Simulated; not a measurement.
# CHClFSi at 2 levels of theory: results, times and hardware

CHClFSi has 5 atoms, and is taken here with a charge of −1 and with spin multiplicity 1. A run at the r²SCAN-D4/def2-SVPD level (102 basis functions) finished in 12 s, on 1 thread of an Intel Xeon at 2.5 GHz (Skylake/Cascade Lake). Every run below took under a minute.

Neighbour distances: C–Cl 1.77 Å, Si–F 1.69 Å, Si–H 1.49 Å. No bond of normal length joins CCl and SiHF, which come within 7.84 Å. Single points, run with an electronic-structure code. Hardware for each run: 1 thread of an Intel Xeon at 2.5 GHz (Skylake/Cascade Lake).

| Method | Basis | Energy (hartree) | Wall time | Notes |
| --- | --- | --- | --- | --- |
| r²SCAN-D4 | def2-SVPD (102 functions) | −887.63505 | 12 s | no search from other starts |
| HF | STO-3G (29 functions) | −875.76312 | 1.4 s |  |

No ratio is drawn from the two times, since the runs differ in settings.

The r²SCAN-D4/def2-SVPD run was launched with `dft run input.yaml --threads 1 --pin off --max-ram 2610MiB --events-out events.jsonl --progress --plain --runs-dir runs`.

Each time is the wall time of a single run on a shared host, where other jobs can slow it. The program was a development build of December 2026, and later builds may differ in speed. Unless noted, its times include a search for a lower state from other starts. The results hold for the settings shown, and need not be converged.
